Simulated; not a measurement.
# The cost of calculations on CHClFSn

CHClFSn (SMILES F[C](Cl)=[SnH]) has 5 atoms, and is taken here as neutral and with spin multiplicity 2. A run at the r²SCAN-D4/def2-SVP level (77 basis functions) needed 1.8 s, on 1 thread of an Intel Xeon 6975P-C (Granite Rapids). Every run below took under ten seconds.

Neighbour distances: Sn–C 2.20 Å, C–Cl 1.70 Å, C–F 1.34 Å, Sn–H 1.79 Å. Single points, computed with an electronic-structure code. Settings: unrestricted. Each one ran with 1 thread of an Intel Xeon 6975P-C (Granite Rapids).

| Method | Basis | Energy (hartree) | Wall time | Notes |
| --- | --- | --- | --- | --- |
| r²SCAN-D4 | def2-SVP (77 functions) | −812.70095 | 1.8 s | no search from other starts; core potential |
| HF | STO-3G (47 functions) | −6553.81526 | 2.0 s |  |

No ratio is drawn from the two times, since the runs differ in settings. ⟨S²⟩ of the unrestricted determinant reaches 0.96, against 0.75 for a pure spin state.

The r²SCAN-D4/def2-SVP run was launched with `dft run input.yaml --threads 1 --pin off --max-ram 2610MiB --events-out events.jsonl --progress --plain --runs-dir runs`.

Times are wall-clock times, each measured once on a host shared with other jobs, which makes it rough. The times of the program are those of a development build of December 2026. Unless noted, its times include a search for a lower state from other starts. The results hold for the settings shown, and need not be converged.
